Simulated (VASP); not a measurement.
# Timings for HfTi: PBE and r²SCAN

The system is a crystal of composition HfTi. A run at the r²SCAN+U level (2 atoms, 18×18×18 k mesh) finished in 8.2 min in VASP, with 1 MPI rank on an Intel Xeon. Every run below took under ten minutes.

Cell: 2 atoms, space group Fm-3m, edges of 3.936 Å, angles of 60°, 21.55 Å³ per atom. Single points with fields on a grid, computed with VASP 6.6.1. Settings: an 18×18×18 k mesh; no spin polarisation. Hardware for each run: 1 MPI rank on an Intel Xeon.
- PBE (plane waves to 500 eV with PAW (Hf_pv, Ti_sv)): 2.1 min; no gap, pressure −0.3 GPa
- r²SCAN+U (plane waves to 550 eV with PAW (Hf_pv, Ti_sv); U = 5 eV on Ti): 8.2 min; no gap, pressure 4.8 GPa

No cost ratio is given, since the runs differ in settings. The time of r²SCAN+U includes a first step with PBE, which took 2.2 min.

Each step of the r²SCAN+U run was launched with `mpirun -np 1 vasp_std > vasp.out`.

Each time is the wall time of a single run on a host shared with other jobs, which makes it rough. The results hold for the settings shown, and need not be converged.
